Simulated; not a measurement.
# B6SiH12: results and run times by method

B6SiH12 has 19 atoms, and is taken here as neutral and with spin multiplicity 1. A run at the CCSD(T)/def2-SVP level (162 basis functions) finished in 20 s, on 4 threads of an Intel Xeon Platinum 8488C (Sapphire Rapids), building on an earlier run. Every run below took under a minute.

Neighbour distances: B–Si 2.01 Å, B–B 1.66 to 1.81 Å, Si–H 1.51 Å, B–H 1.21 to 1.39 Å. Single points, run with an electronic-structure code. Settings: no search from other starts; started from an earlier run. Each run used 4 threads of an Intel Xeon Platinum 8488C (Sapphire Rapids).

| Method | Basis | Energy (hartree) | Correlation energy (hartree) | HOMO–LUMO gap (eV) | Dipole (D) | Wall time | Notes |
| --- | --- | --- | --- | --- | --- | --- | --- |
| PBE-D4 | def2-TZVP (295 functions) | −445.45325 | – | 4.22 | 3.30 | 3.4 s | also forces |
| r²SCAN-D4 | def2-TZVP (295 functions) | −445.73000 | – | 4.62 | – | 4.3 s |  |
| BHLYP-D4 | def2-TZVP (295 functions) | −445.76820 | – | 8.12 | – | 4.1 s |  |
| HSE06-D4 | def2-TZVP (295 functions) | −445.51157 | – | 5.38 | – | 4.0 s |  |
| PBE0-D4 | def2-TZVP (295 functions) | −445.53283 | – | 6.15 | – | 4.4 s |  |
| MP2 | def2-TZVP (295 functions) | −444.82536 | −0.83201 | – | – | 4.7 s | 11 frozen orbitals |
| CCSD(T) | def2-SVP (162 functions) | −444.57804 | −0.83861 | – | – | 20 s | 11 frozen orbitals |

No ratio to PBE-D4/def2-TZVP is drawn for the higher levels, since the runs differ in settings.

The CCSD(T)/def2-SVP run was launched with `dft run in.yaml --threads 4 --pin off --events-out ev --progress --plain --max-ram 4787MiB`.

Times are wall-clock times, each measured once on a shared host, where other jobs can slow it. The times of the program are those of a development build of December 2026. The results hold for the settings shown, and need not be converged.
